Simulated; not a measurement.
# What PBE0 and CCSD(T) cost for C2H3AlFLi

C2H3AlFLi has 8 atoms, and is taken here as neutral and with spin multiplicity 1. A run at the CCSD(T)/def2-TZVP level (162 basis functions) took 44 s, on 2 threads of an Intel Xeon at 2.5 GHz (Skylake/Cascade Lake). Every run below took under a minute.

Neighbour distances include: Al–F 1.69 Å, Al–C 2.02 Å, Li–Al 2.64 Å, C–C 1.23 Å. Single points, run with an electronic-structure code. Hardware for each run: 2 threads of an Intel Xeon at 2.5 GHz (Skylake/Cascade Lake).

| Method | Basis | Energy (hartree) | Correlation energy (hartree) | HOMO–LUMO gap (eV) | Dipole (D) | Wall time | Notes |
| --- | --- | --- | --- | --- | --- | --- | --- |
| PBE0 | def2-TZVPD (201 functions) | −427.61609 | – | 6.35 | 7.72 | 11 s | also forces |
| CCSD(T) | def2-TZVP (162 functions) | −427.17043 | −0.73446 | – | – | 44 s | 8 frozen orbitals |

No cost ratio is given, since the runs differ in settings.

The CCSD(T)/def2-TZVP run was launched with `dft run input.yaml --threads 2 --pin off --max-ram 4350MiB --events-out events.jsonl --progress --plain --runs-dir runs`.

Each time is the wall time of a single run on a host shared with other jobs, which makes it rough. The program was a development build of December 2026, and later builds may differ in speed. Unless noted, its times include a search for a lower state from other starts. Results belong to these settings; their convergence is not shown here.
